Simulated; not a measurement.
# The cost of calculations on C3H3GaLi

C3H3GaLi has 8 atoms, and is taken here with a charge of −1 and with spin multiplicity 1. A run at the r²SCAN-D4/def2-SVPD level (134 basis functions) needed 3.6 s, on 2 threads of an Arm Neoverse V1. Every run below took under ten seconds.

Neighbour distances include: Ga–C 2.00 to 2.09 Å, C–C 1.42 to 1.52 Å, Li–C 2.00 to 2.47 Å, C–H 1.10 to 1.11 Å. Single points, run with an electronic-structure code. Each one ran with 2 threads of an Arm Neoverse V1.

| Method | Basis | Energy (hartree) | Wall time | Notes |
| --- | --- | --- | --- | --- |
| r²SCAN-D4 | def2-SVPD (134 functions) | −2047.98112 | 3.6 s | no search from other starts |
| HF | STO-3G (41 functions) | −2021.90484 | 0.74 s |  |

No cost ratio is given, since the runs differ in settings.

The r²SCAN-D4/def2-SVPD run was launched with `dft run input.yaml --threads 2 --pin off --max-ram 4350MiB --events-out events.jsonl --progress --plain --runs-dir runs`.

Each time is the wall time of a single run on a host shared with other jobs, which makes it rough. The times of the program are those of a development build of December 2026. Unless noted, its times include a search for a lower state from other starts. The results hold for the settings shown, and need not be converged.
